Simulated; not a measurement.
# CH6GaNSn at 2 levels of theory: results, times and hardware

CH6GaNSn has 10 atoms, and is taken here as neutral and with spin multiplicity 1. A run at the r²SCAN-D4/def2-SVP level (116 basis functions) took 1.2 s, on 2 threads of an Intel Xeon 6975P-C (Granite Rapids). Every run below took under ten seconds.

Neighbour distances include: Ga–Sn 2.77 Å, Sn–N 2.05 Å, C–N 1.45 Å, Sn–H 1.81 Å. Single points, computed with an electronic-structure code. Each one ran with 2 threads of an Intel Xeon 6975P-C (Granite Rapids).

| Method | Basis | Energy (hartree) | HOMO–LUMO gap (eV) | Wall time | Notes |
| --- | --- | --- | --- | --- | --- |
| r²SCAN-D4 | def2-SVP (116 functions) | −2235.26502 | 2.00 | 1.2 s | no search from other starts; core potential |
| HF | STO-3G (61 functions) | −7958.67715 | – | 2.2 s |  |

No ratio is drawn from the two times, since the runs differ in settings.

The r²SCAN-D4/def2-SVP run was launched with `dft run input.yaml --threads 2 --pin off --max-ram 4350MiB --events-out events.jsonl --progress --plain --runs-dir runs`.

Each time is the wall time of a single run on a shared host, where other jobs can slow it. The times of the program are those of a development build of December 2026. Unless noted, its times include a search for a lower state from other starts. Results belong to these settings; their convergence is not shown here.
